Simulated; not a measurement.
What r²SCAN and HSE06 cost for Li31CuF31

The system is a supercell of composition Li31CuF31 with a charge of +1 per cell. A run at the HSE06 level (63 atoms, 1×1×1 shifted k mesh) needed 30 s, on 8 threads of an AMD EPYC 9R45 (Zen 5). Every run below took under a minute.

Cell: 63 atoms, edges of 8.015 Å, angles of 90°, 8.17 Å³ per atom. Single points with forces, populations and analysis of states, computed with an electronic-structure code. Settings: a 1×1×1 shifted k mesh; no spin polarisation; symmetry off. Each one ran with 8 threads of an AMD EPYC 9R45 (Zen 5).

Method  Basis        Gap (eV)  Largest force (eV/Å)  Wall time
r²SCAN  PAW, 500 eV  2.26      0.038                 6.8 s
HSE06   PAW, 420 eV  4.44      0.075                 30 s

No cost ratio is given, since the runs differ in settings.

The HSE06 run was launched with:
    dft run in.yaml --threads 8 --pin off --max-ram 13300MiB --runs-dir r --events-out ev --progress --plain

Each time is the wall time of a single run on a host shared with other jobs, which makes it rough. The program was a development build of December 2026, and later builds may differ in speed. Gaps lie between the cell's highest filled and lowest empty level on the k mesh. The 1×1×1 mesh is coarse, and a denser one would cost more. Results belong to these settings; their convergence is not shown here.
